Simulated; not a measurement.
C3H10AsCu: results and run times by method

C3H10AsCu has 15 atoms, and is taken here as neutral and with spin multiplicity 1. A run at the CCSD(T)/def2-SVP level (155 basis functions) needed 26 s, on 4 threads of an Intel Xeon at 2.6 GHz, building on an earlier run. Every run below took under a minute.

Neighbour distances: Cu–As 2.31 Å, C–As 1.96 to 1.97 Å, Cu–H 1.52 Å, C–H 1.11 Å. Single points, run with an electronic-structure code. Settings: no search from other starts; started from an earlier run. Hardware for each run: 4 threads of an Intel Xeon at 2.6 GHz.

Method      Basis                      Energy (hartree)  Correlation energy (hartree)  HOMO–LUMO gap (eV)  Wall time  Notes
PBE-D4      def2-TZVP (246 functions)  −3996.05314       –                             3.86                3.0 s
r²SCAN-D4   def2-TZVP (246 functions)  −3996.69975       –                             4.15                5.0 s
LC-ωPBE     def2-TZVP (246 functions)  −3996.21400       –                             10.55               3.4 s
PBE0-D4     def2-TZVP (246 functions)  −3996.13249       –                             5.74                7.5 s
r²SCANh-D4  def2-TZVP (246 functions)  −3996.66582       –                             4.90                7.0 s
B2PLYP      def2-TZVP (246 functions)  −3995.98814       –                             –                   21 s       21 frozen orbitals; also forces
MP2         def2-TZVP (246 functions)  −3993.84966       −1.26597                      –                   4.5 s      21 frozen orbitals
RPA@PBE     def2-TZVP (246 functions)  −3994.37384       −1.88907                      –                   9.5 s      21 frozen orbitals
CCSD(T)     def2-SVP (155 functions)   −3993.01999       −1.07707                      –                   26 s       21 frozen orbitals

No ratio to PBE-D4/def2-TZVP is drawn for the higher levels, because of different settings or a start from an earlier run.

The CCSD(T)/def2-SVP run was launched with:
    dft run in.yaml --threads 4 --pin off --events-out ev --progress --plain --max-ram 4787MiB

Times are wall-clock times, each measured once on a shared host, where other jobs can slow it. The times of the program are those of a development build of December 2026. Results belong to these settings; their convergence is not shown here.
